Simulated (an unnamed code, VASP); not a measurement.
# Zn12Ga4N4O12: results and run times by method

The system is an interface cell of composition Zn12Ga4N4O12. A run at the HSE06 level (32 atoms, 3×4×1 k mesh) took 3.5 min in the unnamed code, on 7 threads of an Arm Neoverse V2.

Cell: 32 atoms, edges of 5.262, 3.230 and 22.172 Å, angles of 90°. Single point with forces, populations and analysis of states, run with the unnamed code. Settings: plane waves to 420 eV with PAW; a 3×4×1 k mesh; no spin polarisation. HSE06 took 3.5 min on 7 threads of an Arm Neoverse V2. Result: gap 2.03 eV, largest force 0.166 eV/Å.

The cell is the same as above. Single point with forces and stress, computed with VASP 6.6.1. Settings: plane waves to 520 eV with PAW (Ga_d, N, O, Zn); a 4×6×1 k mesh; no spin polarisation; PBEsol. Result: gap 0.69 eV, largest force 0.052 eV/Å.

The HSE06 run was launched with `dft run in.yaml --threads 7 --pin off --max-ram 26600MiB --runs-dir r --events-out ev --progress --plain`.

Times are wall-clock times, each measured once on a host shared with other jobs, which makes it rough. The unnamed code was a development build of December 2026, and later builds may differ in speed. Gaps lie between the cell's highest filled and lowest empty level on the k mesh. The results hold for the settings shown, and need not be converged.
